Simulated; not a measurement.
# What PBE and HSE06 cost for GaSi62

The system is a supercell of composition GaSi62 with a charge of +1 per cell. A run at the HSE06 level (63 atoms, 1×1×1 shifted k mesh) finished in 56 s, on one NVIDIA H100 GPU and 2 threads of an AMD EPYC 7R13 (Zen 3). Every run below took under a minute.

Cell: 63 atoms, edges of 10.866 Å, angles of 90°, 20.36 Å³ per atom. Single points with forces, populations and analysis of states, computed with an electronic-structure code. Settings: a 1×1×1 shifted k mesh; no spin polarisation; symmetry off. Each run used one NVIDIA H100 GPU and 2 threads of an AMD EPYC 7R13 (Zen 3).
- LDA (plane waves to 420 eV with PAW): 19 s; gap 0.76 eV, largest force 0.103 eV/Å
- PBE (plane waves to 420 eV with PAW): 18 s; gap 0.78 eV, largest force 0.069 eV/Å
- r²SCAN (plane waves to 500 eV with PAW): 27 s; gap 0.88 eV, largest force 0.112 eV/Å
- HSE06 (plane waves to 420 eV with PAW): 56 s; largest force 0.139 eV/Å

No ratio to PBE is drawn for r²SCAN or HSE06, because of different settings or a GPU on a shared host. At one k point in this cell, the results of HSE06 may be off.

The HSE06 run was launched with `dft run in.yaml --threads 2 --pin off --max-ram 30400MiB --runs-dir r --events-out ev --progress --plain --backend cuda --devices 0, --max-vram 18GiB`.

Each time is the wall time of a single run on a shared host, where other jobs can slow it. Other jobs may have used the GPU too. The program was a development build of December 2026, and later builds may differ in speed. Gaps lie between the cell's highest filled and lowest empty level on the k mesh. Results belong to these settings; their convergence is not shown here.
